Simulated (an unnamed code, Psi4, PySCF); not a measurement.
What CCSD(T) cost for C4H10N2

C4H10N2 (SMILES C1CNCCN1) has 16 atoms, and is taken here as neutral and with spin multiplicity 1. A run at the CCSD(T)/def2-TZVPP level (326 basis functions) needed 15 s in the unnamed code, on one NVIDIA H100 GPU and 2 threads of an AMD EPYC 7R13 (Zen 3).

Neighbour distances: C–N 1.45 to 1.46 Å, C–C 1.54 Å, N–H 1.01 Å, C–H 1.09 to 1.10 Å. Single points, computed with the unnamed code. Each run used one NVIDIA H100 GPU and 2 threads of an AMD EPYC 7R13 (Zen 3).

Method        Basis                       Energy (hartree)  Correlation energy (hartree)  HOMO–LUMO gap (eV)  Dipole (D)  Wall time  Notes
BLYP-D4       def2-TZVPP (326 functions)  −267.91977        –                             4.93                –           8.0 s
revPBE-D4     def2-TZVPP (326 functions)  −267.98312        –                             5.05                –           7.5 s
B97M-V        def2-TZVPP (326 functions)  −268.00913        –                             5.64                –           9.5 s
r²SCAN-D4     def2-TZVPP (326 functions)  −267.86690        –                             5.96                1.57        6.5 s      also forces
CAM-B3LYP-D4  def2-TZVPP (326 functions)  −267.89624        –                             9.43                –           7.0 s
HSE06-D4      def2-TZVPP (326 functions)  −267.70230        –                             6.47                –           7.5 s
PBE0-D4       def2-TZVPP (326 functions)  −267.71866        –                             7.24                –           5.0 s
B2PLYP        def2-TZVPP (326 functions)  −267.78583        –                             –                   –           7.5 s      6 frozen orbitals
MP2           def2-QZVPP (642 functions)  −267.45588        −1.17949                      –                   –           6.0 s      6 frozen orbitals
RPA@PBE       def2-TZVPP (326 functions)  −268.00855        −1.80399                      –                   –           9.5 s      6 frozen orbitals
CCSD(T)       def2-TZVPP (326 functions)  −267.46689        −1.20312                      –                   –           15 s       6 frozen orbitals

No ratio to BLYP-D4/def2-TZVPP is drawn for the higher levels, because of different settings or a GPU on a shared host.

Another geometry was used too. Neighbour distances: C–N 1.45 Å, C–C 1.52 Å, N–H 1.01 Å, C–H 1.09 to 1.10 Å. Single points, run with Psi4 1.11. Settings: 6-31G* (104 functions).

Method      Energy (hartree)  Correlation energy (hartree)  HOMO–LUMO gap (eV)  Notes
PBE         −267.56528        –                             5.60                also forces
r²SCAN      −267.75365        –                             6.41
HF          −266.16368        –                             14.99               also forces
HSE06       −267.62855        –                             7.21                also forces
DSD-PBEP86  −267.30615        –                             –                   6 frozen orbitals; density fitting for correlation
MP2         −266.99994        −0.83627                      –                   6 frozen orbitals

No ratio to PBE is drawn for the higher levels, because of different hardware or settings or possibly different loads on the hosts.

Another geometry was used too. Neighbour distances: C–N 1.46 Å, C–C 1.54 Å, N–H 1.02 Å, C–H 1.09 to 1.10 Å. NMR calculations, run with PySCF 2.14.0 (with in-house routines). Settings: pcSseg-1 (152 functions); density fitting. Each one ran with 1 thread of an Intel Xeon at 2.3 GHz.

Method  Mean C shielding (ppm)  Mean H shielding (ppm)  HOMO–LUMO gap (eV)
PBE     125.7                   29.33                   4.86
PBE0    133.0                   29.52                   7.09

The CCSD(T)/def2-TZVPP run was launched with:
    dft run in.yaml --threads 2 --pin off --events-out ev --progress --plain --max-ram 32768MiB --backend cuda --devices 0, --max-vram 18GiB

Each time is the wall time of a single run on a shared host, where other jobs can slow it. Other jobs may have used the GPU too. The times of the unnamed code are those of a development build of December 2026. Unless noted, its times include a search for a lower state from other starts. The results hold for the settings shown, and need not be converged.
